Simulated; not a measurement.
Si2SbH2Cl at 2 levels of theory: results, times and hardware

Si2SbH2Cl has 6 atoms, and is taken here as neutral and with spin multiplicity 1. A run at the r²SCAN-D4/def2-SVP level (90 basis functions) took 6.6 s, on 1 thread of an AMD EPYC (Zen 3). Every run below took under ten seconds.

Neighbour distances: Sb–Cl 2.57 Å, Si–Sb 2.54 to 2.60 Å, Si–Cl 2.47 Å, Si–H 1.49 to 1.52 Å. Single points, run with an electronic-structure code. Each one ran with 1 thread of an AMD EPYC (Zen 3).

Method     Basis                    Energy (hartree)  HOMO–LUMO gap (eV)  Wall time  Notes
r²SCAN-D4  def2-SVP (90 functions)  −1280.26649       1.64                6.6 s      no search from other starts; core potential
HF         STO-3G (56 functions)    −7278.27421       –                   2.5 s

No cost ratio is given, since the runs differ in settings.

The r²SCAN-D4/def2-SVP run was launched with:
    dft run input.yaml --threads 1 --pin off --max-ram 2610MiB --events-out events.jsonl --progress --plain --runs-dir runs

Each time is the wall time of a single run on a shared host, where other jobs can slow it. The program was a development build of December 2026, and later builds may differ in speed. Unless noted, its times include a search for a lower state from other starts. Results belong to these settings; their convergence is not shown here.
